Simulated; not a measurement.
# What PBE0 and CCSD(T) cost for NaSi2H2F

NaSi2H2F has 6 atoms, and is taken here as neutral and with spin multiplicity 1. A run at the CCSD(T)/def2-TZVP level (149 basis functions) needed 2.0 min, on 1 thread of an AMD EPYC (Zen 3). Every run below took under five minutes.

Neighbour distances include: Si–Si 2.27 Å, Na–Si 2.91 to 2.98 Å, Si–F 1.77 Å, Na–F 2.14 Å. Single points, computed with an electronic-structure code. Each run used 1 thread of an AMD EPYC (Zen 3).

| Method | Basis | Energy (hartree) | Correlation energy (hartree) | HOMO–LUMO gap (eV) | Dipole (D) | Wall time | Notes |
| --- | --- | --- | --- | --- | --- | --- | --- |
| PBE0 | def2-TZVPD (179 functions) | −841.96388 | – | 3.39 | 6.63 | 26 s | also forces |
| CCSD(T) | def2-TZVP (149 functions) | −841.09981 | −0.71100 | – | – | 2.0 min | 12 frozen orbitals |

No cost ratio is given, since the runs differ in settings.

The CCSD(T)/def2-TZVP run was launched with `dft run input.yaml --threads 1 --pin off --max-ram 2610MiB --events-out events.jsonl --progress --plain --runs-dir runs`.

Each time is the wall time of a single run on a shared host, where other jobs can slow it. The program was a development build of December 2026, and later builds may differ in speed. Unless noted, its times include a search for a lower state from other starts. The results hold for the settings shown, and need not be converged.
